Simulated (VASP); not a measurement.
# TiC (Fm-3m) in VASP: settings compared

One crystal, TiC, is run at these levels: LDA, revPBE, PBEsol; tasks: phonons, elastic constants, density of states.

Program: VASP 6.6.1. These are calculated values, not measurements. Logs are shortened: lines on timing, memory, paths and dates and some standing lists are left out, and cuts for length are marked.

## (1) Starting point

It takes space group Fm-3m (No. 225, cubic). Conventional cell: a = 4.331 Å, b = 4.331 Å, c = 4.331 Å, α = 90.00°, β = 90.00°, γ = 90.00°. Around Ti (site symmetry m-3m) lie 6 C at 2.17 Å. Around C (site symmetry m-3m) lie 6 Ti at 2.17 Å.

The cell is a database's computed one.

## (2) Phonons, LDA

Contents of INCAR:

```
PREC = Accurate
ENCUT = 520
EDIFF = 1E-8
ISMEAR = -1
SIGMA = 0.05
LREAL = F
LASPH = T
NELM = 60
ALGO = Normal
ISIF = 2
LWAVE = F
LCHARG = F
GGA = CA
IBRION = 8
NSW = 1
```

Contents of KPOINTS:

```
regular mesh
0
Gamma
  8 8 8
```

Contents of POSCAR:

```
TiC
1.0
    0.0000000000      2.1657188437      2.1657188437
    2.1657188437      0.0000000000      2.1657188437
    2.1657188437      2.1657188437      0.0000000000
Ti C
1 1
Direct
    0.0000000000      0.0000000000      0.0000000000
    0.5000000000      0.5000000000      0.5000000000
```

Potentials or basis: VASP PAW LDA potentials, release 64 (Ti_sv, C).

On the command line:

```
> cat potpaw_LDA.64/Ti_sv/POTCAR potpaw_LDA.64/C/POTCAR > POTCAR
> mpirun -np 1 vasp_std > vasp.out
```

OUTCAR:

```text
PREC = Accurate
   ENCUT = 520
   EDIFF = 1E-8
   ISMEAR = -1
   LREAL = F
   LASPH = T
   NELM = 60
   ISIF = 2
   GGA = CA
   IBRION = 8
   NSW = 1

 ion  position               nearest neighbor table
   1  0.000  0.000  0.000-   2 2.17   2 2.17   2 2.17   2 2.17   2 2.17   2 2.17
   2  0.500  0.500  0.500-   1 2.17   1 2.17   1 2.17   1 2.17   1 2.17   1 2.17

  LATTYP: Found a face centered cubic cell.
 ALAT       =     4.3314376874

  Lattice vectors:

 A1 = (   0.0000000000,   2.1657188437,   2.1657188437)
 A2 = (   2.1657188437,   0.0000000000,   2.1657188437)
 A3 = (   2.1657188437,   2.1657188437,   0.0000000000)

Analysis of symmetry for initial positions (statically):
[... 5 lines left out ...]
 face centered cubic supercell.

 Subroutine GETGRP returns: Found 48 space group operations
 (whereof 48 operations were pure point group operations)
 out of a pool of 48 trial point group operations.

The static configuration has the point symmetry O_h .

Analysis of symmetry for dynamics (positions and initial velocities):
[... 5 lines left out ...]
 face centered cubic supercell.

 Subroutine GETGRP returns: Found 48 space group operations
 (whereof 48 operations were pure point group operations)
 out of a pool of 48 trial point group operations.

The dynamic configuration has the point symmetry O_h .

 Subroutine INISYM returns: Found 48 space group operations
 (whereof 48 operations are pure point group operations),
 and found     1 'primitive' translations

----------------------------------------------------------------------------------------

                                     Primitive cell

  volume of cell :      20.3159

  direct lattice vectors                    reciprocal lattice vectors
     0.000000000  2.165718844  2.165718844    -0.230870227  0.230870227  0.230870227
     2.165718844  0.000000000  2.165718844     0.230870227 -0.230870227  0.230870227
     2.165718844  2.165718844  0.000000000     0.230870227  0.230870227 -0.230870227

  length of vectors
     3.062788961  3.062788961  3.062788961     0.399878962  0.399878962  0.399878962

  position of ions in fractional coordinates (direct lattice)
     0.000000000  0.000000000  0.000000000
     0.500000000  0.500000000  0.500000000

  ion indices of the primitive-cell ions
   primitive index   ion index
                 1           1
                 2           2

----------------------------------------------------------------------------------------

 KPOINTS: regular mesh

Automatic generation of k-mesh.
 Grid dimensions read from file:
 generate k-points for:    8    8    8

 Generating k-lattice:

  Cartesian coordinates                     Fractional coordinates (reciprocal lattice)
    -0.028858778  0.028858778  0.028858778     0.125000000  0.000000000  0.000000000
     0.028858778 -0.028858778  0.028858778     0.000000000  0.125000000  0.000000000
     0.028858778  0.028858778 -0.028858778     0.000000000  0.000000000  0.125000000

  Length of vectors
     0.049984870  0.049984870  0.049984870

  Shift w.r.t. Gamma in fractional coordinates (k-lattice)
     0.000000000  0.000000000  0.000000000

 Subroutine IBZKPT returns following result:
 ===========================================

 Found     29 irreducible k-points:

 Following reciprocal coordinates:
            Coordinates               Weight
  0.000000  0.000000  0.000000      1.000000
  0.125000  0.000000  0.000000      8.000000
  0.250000  0.000000  0.000000      8.000000
  0.375000  0.000000  0.000000      8.000000
  0.500000  0.000000  0.000000      4.000000
  0.125000  0.125000  0.000000      6.000000
[... 16 lines left out ...]
  0.500000  0.250000  0.125000     48.000000
 -0.375000  0.250000  0.125000     24.000000
 [... further k-points ...]
   k-points           NKPTS =     29   k-points in BZ     NKDIM =     29   number of bands    NBANDS=     12
   number of dos      NEDOS =    301   number of ions     NIONS =      2
   total plane-waves  NPLWV =  13824
   dimension x,y,z NGX =    24 NGY =   24 NGZ =   24
   dimension x,y,z NGXF=    48 NGYF=   48 NGZF=   48
   ions per type =               1   1
   NGX,Y,Z   is equivalent  to a cutoff of  13.03, 13.03, 13.03 a.u.
   NGXF,Y,Z  is equivalent  to a cutoff of  26.05, 26.05, 26.05 a.u.
 SYSTEM =  unknown system
   PREC   = accura    normal or accurate (medium, high low for compatibility)
   ISTART =      0    job   : 0-new  1-cont  2-samecut
   ICHARG =      2    charge: 1-file 2-atom 10-const
   ISPIN  =      1    spin polarized calculation?
   LNONCOLLINEAR =      F non collinear calculations
   LSORBIT =      F    spin-orbit coupling
   LASPH  =      T    aspherical Exc in radial PAW
   ENCUT  =  520.0 eV  38.22 Ry    6.18 a.u.   5.69  5.69  5.69*2*pi/ulx,y,z
   NELM   =     60;   NELMIN=  2; NELMDL= -5     # of ELM steps
   EDIFF  = 0.1E-07   stopping-criterion for ELM
   LREAL  =      F    real-space projection
[... 86 lines left out ...]
[... 5 lines left out ...]
  --------------------------------------------------------------------------------------
  -------------------------------------------------------------------------------------
  Total       -1.5099276     -1.5099276     -1.5099276      0.0000000     -0.0000000      0.0000000
  in kB     -119.0777100   -119.0777100   -119.0777100      0.0000000     -0.0000000      0.0000000
  external PRESSURE =    -119.0777100 kB  Pullay stress =       0.0000000 kB

 VOLUME and BASIS-vectors are now :
 -----------------------------------------------------------------------------
  energy-cutoff  :      520.00
  volume of cell :       20.32
      direct lattice vectors                 reciprocal lattice vectors
     0.000000000  2.165718844  2.165718844    -0.230870227  0.230870227  0.230870227
     2.165718844  0.000000000  2.165718844     0.230870227 -0.230870227  0.230870227
     2.165718844  2.165718844  0.000000000     0.230870227  0.230870227 -0.230870227

 POSITION                                       TOTAL-FORCE (eV/Angst)
 -----------------------------------------------------------------------------------
      0.00000      0.00000      0.00000        -0.000000     -0.000000     -0.000000
      2.16572      2.16572      2.16572         0.000000      0.000000      0.000000
 -----------------------------------------------------------------------------------
    total drift:                                0.000000     -0.000000     -0.000000

  FREE ENERGIE OF THE ION-ELECTRON SYSTEM (eV)
  ---------------------------------------------------
  free  energy   TOTEN  =       -20.5024797523 eV

  energy  without entropy=      -20.4997195266  energy(sigma->0) =      -20.50109964

[... ionic steps 2 to 3 ...]

--------------------------------------- Ionic step        4  -------------------------------------------

------------------------ aborting loop because EDIFF is reached ----------------------------------------

[... ionic steps 5 to 6 ...]

--------------------------------------- Ionic step        7  -------------------------------------------

 Free energy of the ion-electron system (eV)
  ---------------------------------------------------
  ---------------------------------------------------
  free energy    TOTEN  =        -0.11707440 eV

  energy without entropy =       -0.11707440

------------------------ aborting loop because EDIFF is reached ----------------------------------------

 INTERNAL STRAIN TENSOR  FOR ION    2  DIRECTION 1   (eV/Angst):
 -----------------------------------------------------------------------------
    -0.01600  0.00000  0.00000
    -0.00000  0.00444  0.00000
     0.00000  0.00000  0.00444

 INTERNAL STRAIN TENSOR FOR ION    2 for displacements in x,y,z  (eV/Angst):
          X           Y           Z          XY          YZ          ZX
  --------------------------------------------------------------------------------
  x     0.00000     0.00000     0.00000     0.00000     0.00000     0.00000
  y     0.00000     0.00000     0.00000     0.00000     0.00000     0.00000
  z     0.00000     0.00000     0.00000     0.00000     0.00000     0.00000

 SECOND DERIVATIVES (NOT SYMMETRIZED)
 ------------------------------------
               1X          1Y          1Z          2X          2Y          2Z
  1X    -9.414495    0.000000    0.000000    9.414495    0.000000    0.000000
  1Y     0.000000   -9.414495    0.000000    0.000000    9.414495    0.000000
  1Z     0.000000    0.000000   -9.414495    0.000000    0.000000    9.414495
  2X     9.312000    0.000000    0.000000   -9.312000    0.000000    0.000000
  2Y     0.000000    9.312000    0.000000    0.000000   -9.312000    0.000000
  2Z     0.000000    0.000000    9.312000    0.000000    0.000000   -9.312000

 Eigenvectors and eigenvalues of the dynamical matrix
 ----------------------------------------------------

   1 f  =   15.412255 THz    96.838056 2PiTHz  514.097497 cm-1    63.739937 meV
             X         Y         Z           dx          dy          dz
      0.000000  0.000000  0.000000     0.000000    0.449790    0.000000
      2.165719  2.165719  2.165719     0.000000   -0.893134    0.000000

   2 f  =   15.412255 THz    96.838056 2PiTHz  514.097497 cm-1    63.739937 meV
             X         Y         Z           dx          dy          dz
      0.000000  0.000000  0.000000    -0.449790    0.000000    0.000000
      2.165719  2.165719  2.165719     0.893134    0.000000    0.000000
[... 11 lines left out ...]
   5 f/i=    0.033887 THz     0.212921 2PiTHz    1.130361 cm-1     0.140147 meV
             X         Y         Z           dx          dy          dz
      0.000000  0.000000  0.000000     0.000000   -0.893134    0.000000
      2.165719  2.165719  2.165719     0.000000   -0.449790    0.000000

   6 f/i=    0.033887 THz     0.212921 2PiTHz    1.130361 cm-1     0.140147 meV
             X         Y         Z           dx          dy          dz
      0.000000  0.000000  0.000000     0.000000    0.000000    0.893134
      2.165719  2.165719  2.165719     0.000000    0.000000    0.449790

--------------------------------------------------------------------------------------------------------

 ELASTIC MODULI CONTR FROM IONIC RELAXATION (kBar)
 Direction    XX          YY          ZZ          XY          YZ          ZX
 --------------------------------------------------------------------------------
 XX           0.0000      0.0000      0.0000      0.0000      0.0000      0.0000
 YY           0.0000      0.0000      0.0000      0.0000      0.0000      0.0000
 ZZ           0.0000      0.0000      0.0000      0.0000      0.0000      0.0000
 XY           0.0000      0.0000      0.0000      0.0000      0.0000      0.0000
 YZ           0.0000      0.0000      0.0000      0.0000      0.0000      0.0000
 ZX           0.0000      0.0000      0.0000      0.0000      0.0000      0.0000
 --------------------------------------------------------------------------------
```

Wall time 26 s (1 thread of Intel Xeon 6975P-C (Granite Rapids), shared host); peak memory 0.16 GiB.

Results:

```
Highest phonon frequency at Γ, LO-TO splitting left out : 514 cm⁻¹
```

Phonon frequencies in cm⁻¹ (negative: imaginary):
```
              q point           frequencies
(0.000, 0.000, 0.000)  -1 -1 -1 514 514 514
```

Caveat: the atoms weren't relaxed first, which shifts response properties.

## (3) Elastic constants, LDA

Contents of INCAR:

```
PREC = Accurate ; ENCUT = 600
EDIFF = 1E-8 ; ISMEAR = -1
SIGMA = 0.05 ; LREAL = F
LASPH = T ; NELM = 80
ALGO = Normal ; ISIF = 3
LWAVE = F ; LCHARG = F
IBRION = 6 ; NFREE = 2
POTIM = 0.015 ; NSW = 1
```

KPOINTS is that of step 2.

POSCAR is that of step 2.

Potentials or basis: VASP PAW LDA potentials, release 64 (Ti_sv, C).

On the command line:

```
> cat potpaw_LDA.64/Ti_sv/POTCAR potpaw_LDA.64/C/POTCAR > POTCAR
> mpirun -np 1 vasp_std > vasp.out
```

Run time: 3 min. Hardware: 1 thread of Intel Xeon Platinum 8559C (Emerald Rapids), shared host; peak memory 0.21 GiB.

The run converged. Its results:

```yaml
Elastic_constants_C11_C12_C44: 467, 112, 169 GPa
Voigt_bulk_modulus: 231 GPa
Highest_phonon_frequency_at_Γ_LO-TO_splitting_left_out: 512 cm⁻¹
```

Phonon frequencies in cm⁻¹ (negative: imaginary):
| q point | frequencies |
| --- | --- |
| (0.000, 0.000, 0.000) | 0 0 0 512 512 512 |

Elastic tensor in Voigt notation (GPa, in the Cartesian axes of the cell as first typed):
```
467 112 112   0   0   0
112 467 112   0   0   0
112 112 467   0   0   0
  0   0   0 169   0   0
  0   0   0   0 169   0
  0   0   0   0   0 169
```

Clamped-ion elastic tensor (GPa):
```
467 112 112   0   0   0
112 467 112   0   0   0
112 112 467   0   0   0
  0   0   0 169   0   0
  0   0   0   0 169   0
  0   0   0   0   0 169
```

Note on the elastic constants: the cell is under a tension of 12.0 GPa (a pressure of −12.0 GPa), the mean of the first three numbers on the first "in kB" line of OUTCAR. That line isn't among those quoted here. VASP's IBRION = 6 tables leave the pressure out of the nine constants of the upper-left block (C11, C12, …, C33). This is a convention, and it matters only for a stressed cell: the moduli and the test of stability need the slopes of stress against strain, which include it. So 12.0 GPa was taken from those nine, and the others, such as C44, are unchanged. That makes C11 467 GPa in place of 479, and the Voigt bulk modulus 231 GPa in place of 243.

Caveat: the cell is under stress, which shifts elastic constants.

## (4) Density of states, revPBE

POSCAR is that of step 3.

Contents of INCAR.step1:

```
SYSTEM = TiC
  PREC = Accurate
  ENCUT = 520
  EDIFF = 1E-6
  ISMEAR = -5
  SIGMA = 0.05
  LREAL = .False.
  LASPH = .True.
  NELM = 100
  ALGO = Normal
  ISIF = 2
  LWAVE = .False.
  LCHARG = .True.
  LMAXMIX = 4
  GGA = RE
  NBANDS = 15
```

Contents of KPOINTS.step1:

```
regular mesh
0
Gamma
  11 11 11
  0 0 0
```

Contents of INCAR.step2:

```
SYSTEM = TiC
  PREC = Accurate
  ENCUT = 520
  EDIFF = 1E-6
  ISMEAR = -5
  SIGMA = 0.05
  LREAL = .False.
  LASPH = .True.
  NELM = 100
  ALGO = Normal
  ISIF = 2
  LWAVE = .False.
  LCHARG = .False.
  LMAXMIX = 4
  GGA = RE
  LORBIT = 10
  NEDOS = 2001
  ICHARG = 11
```

Contents of KPOINTS.step2:

```
regular mesh
0
Gamma
  17 17 17
  0 0 0
```

Potentials or basis: VASP PAW PBE potentials, release 64 (Ti_sv, C).

On the command line:

```
> cat potpaw_PBE.64/Ti_sv/POTCAR potpaw_PBE.64/C/POTCAR > POTCAR
> cp INCAR.step1 INCAR
> cp KPOINTS.step1 KPOINTS
> mpirun -np 1 vasp_std > vasp.out
> cp INCAR.step2 INCAR
> cp KPOINTS.step2 KPOINTS
> mpirun -np 1 vasp_std > vasp.out
```

Wall time 21 s (1 thread of Intel Xeon Platinum 8488C (Sapphire Rapids), shared host); peak memory 0.16 GiB.

The run converged. Its results:

- Valence electrons inside the program's atomic spheres: Ti 10.39; C 2.40

Levels at points of the mesh, in eV from the Fermi level:
| k point | band 4 | band 5 | band 6 | band 7 | band 8 | band 9 | band 10 | band 11 | band 12 |
| --- | --- | --- | --- | --- | --- | --- | --- | --- | --- |
| (0.00, 0.00, 0.00) | -32.69 | -12.47 | 0.68 | 0.68 | 0.68 | 1.65 | 1.65 | 1.66 | 1.68 |

States per cell in windows of 0.5 eV (zero at the Fermi level; states under -8 eV left out):
```csv
from (eV),total,Ti1_d,C2_p,Ti1_p,Ti1_s,C2_s,C2_d
-8.0,0.00,0.00,0.00,0.00,0.00,0.00,0.00
-7.5,0.00,0.00,0.00,0.00,0.00,0.00,0.00
-7.0,0.00,0.00,0.00,0.00,0.00,0.00,0.00
-6.5,0.00,0.00,0.00,0.00,0.00,0.00,0.00
-6.0,0.04,0.01,0.01,0.00,0.00,0.00,0.00
-5.5,0.15,0.03,0.03,0.00,0.02,0.00,0.00
-5.0,0.31,0.06,0.07,0.01,0.03,0.00,0.00
-4.5,0.54,0.11,0.13,0.02,0.04,0.01,0.00
-4.0,0.57,0.10,0.14,0.04,0.02,0.01,0.00
-3.5,0.57,0.12,0.14,0.05,0.01,0.00,0.00
-3.0,1.23,0.43,0.30,0.05,0.00,0.00,0.00
-2.5,1.19,0.44,0.31,0.04,0.01,0.00,0.00
-2.0,0.64,0.24,0.16,0.02,0.00,0.00,0.00
-1.5,0.39,0.14,0.10,0.01,0.00,0.00,0.00
-1.0,0.28,0.09,0.08,0.01,0.00,0.00,0.00
-0.5,0.13,0.05,0.03,0.01,0.00,0.00,0.00
0.0,0.17,0.07,0.04,0.01,0.00,0.00,0.00
0.5,0.29,0.17,0.04,0.01,0.00,0.00,0.00
1.0,0.40,0.27,0.04,0.00,0.00,0.00,0.00
1.5,0.54,0.39,0.04,0.00,0.00,0.00,0.00
2.0,0.81,0.63,0.05,0.00,0.00,0.00,0.00
2.5,1.29,1.09,0.06,0.00,0.00,0.01,0.00
3.0,0.87,0.70,0.06,0.01,0.01,0.01,0.00
3.5,1.96,1.47,0.22,0.02,0.04,0.01,0.00
4.0,0.31,0.20,0.05,0.01,0.00,0.00,0.00
4.5,0.39,0.25,0.06,0.01,0.01,0.01,0.00
5.0,0.43,0.28,0.05,0.01,0.01,0.02,0.00
5.5,0.25,0.16,0.04,0.01,0.00,0.01,0.00
6.0,0.17,0.10,0.03,0.01,0.00,0.01,0.00
6.5,0.11,0.06,0.02,0.00,0.00,0.00,0.00
7.0,0.07,0.04,0.01,0.00,0.00,0.00,0.00
7.5,0.02,0.01,0.01,0.00,0.00,0.00,0.00
```

Caveat: the PAW data sets were made with another functional, which shifts forces and pressure a little; tetrahedron occupations give inexact forces and stress in metals.

## (5) Elastic constants, PBEsol

Contents of INCAR:

```
PREC = Accurate ; ENCUT = 600
EDIFF = 1E-8 ; ISMEAR = -1
SIGMA = 0.025 ; LREAL = False
LASPH = True ; NELM = 100
ALGO = Normal ; ISIF = 3
LWAVE = False ; LCHARG = True
GGA = PS ; IBRION = 6
NFREE = 2 ; POTIM = 0.015
NSW = 1
```

Contents of KPOINTS:

```
Automatic mesh
0
Gamma
  9 9 9
```

POSCAR is that of step 4.

On the command line:

```
> cat potpaw_PBE.64/Ti_sv/POTCAR potpaw_PBE.64/C/POTCAR > POTCAR
> mpirun -np 1 vasp_std > vasp.out
```

Wall time 3 min (1 thread of Intel Xeon Platinum 8488C (Sapphire Rapids), shared host); peak memory 0.25 GiB.

Results (log left out):

```
Elastic constants C11, C12, C44                         : 491, 113, 167 GPa
Voigt bulk modulus                                      : 239 GPa
Highest phonon frequency at Γ, LO-TO splitting left out : 532 cm⁻¹
```

Phonon frequencies in cm⁻¹ (negative: imaginary):
```
              q point        frequencies
(0.000, 0.000, 0.000)  0 0 0 532 532 532
```

Elastic tensor in Voigt notation (GPa, in the Cartesian axes of the cell as first typed):
```
491 113 113   0   0   0
113 491 113   0   0   0
113 113 491   0   0   0
  0   0   0 167   0   0
  0   0   0   0 167   0
  0   0   0   0   0 167
```

Clamped-ion elastic tensor (GPa):
```
491 113 113   0   0   0
113 491 113   0   0   0
113 113 491   0   0   0
  0   0   0 167   0   0
  0   0   0   0 167   0
  0   0   0   0   0 167
```

Note on the elastic constants: here the cell is under a tension of 6.5 GPa (a pressure of −6.5 GPa), so 6.5 GPa was taken from the nine constants of the upper-left block (C11, C12, …, C33). That makes C11 491 GPa in place of 497, and the Voigt bulk modulus 239 GPa in place of 245.

Caveat: the cell is under stress, which shifts elastic constants; the PAW data sets were made with another functional, which shifts forces and pressure a little.

## (6) Elastic constants, PBEsol

Contents of INCAR:

```
SYSTEM = TiC
PREC = Accurate
ENCUT = 600
EDIFF = 1E-8
ISMEAR = -1
SIGMA = 0.05
LREAL = .False.
LASPH = .True.
NELM = 60
ALGO = Normal
ISIF = 3
LWAVE = .False.
LCHARG = .True.
GGA = PS
IBRION = 6
NFREE = 2
POTIM = 0.015
NSW = 1
```

Contents of KPOINTS:

```
Automatic mesh
0
Gamma
  8 8 8
  0 0 0
```

POSCAR is that of step 5.

Potentials or basis: VASP PAW PBE potentials, release 64 (Ti_sv, C).

On the command line:

```
> cat potpaw_PBE.64/Ti_sv/POTCAR potpaw_PBE.64/C/POTCAR > POTCAR
> mpirun -np 1 vasp_std > vasp.out
```

Wall time 5 min (1 thread of AMD EPYC 7R43 (Zen 3), shared host); peak memory 0.18 GiB.

The run converged. Its results:

| Quantity | Value |
| --- | --- |
| Elastic constants C11, C12, C44 | 485, 116, 169 GPa |
| Voigt bulk modulus | 239 GPa |
| Highest phonon frequency at Γ, LO-TO splitting left out | 525 cm⁻¹ |

Phonon frequencies in cm⁻¹ (negative: imaginary):
| q point | frequencies |
| --- | --- |
| (0.000, 0.000, 0.000) | 0 0 0 525 525 525 |

Elastic tensor in Voigt notation (GPa, in the Cartesian axes of the cell as first typed):
```
485 116 116   0   0   0
116 485 116   0   0   0
116 116 485   0   0   0
  0   0   0 169   0   0
  0   0   0   0 169   0
  0   0   0   0   0 169
```

Clamped-ion elastic tensor (GPa):
```
485 116 116   0   0   0
116 485 116   0   0   0
116 116 485   0   0   0
  0   0   0 169   0   0
  0   0   0   0 169   0
  0   0   0   0   0 169
```

Note on the elastic constants: here the cell is under a tension of 6.5 GPa (a pressure of −6.5 GPa), so 6.5 GPa was taken from the nine constants of the upper-left block (C11, C12, …, C33). That makes C11 485 GPa in place of 491, and the Voigt bulk modulus 239 GPa in place of 245.

Caveat: the cell is under stress, which shifts elastic constants; the PAW data sets were made with another functional, which shifts forces and pressure a little.
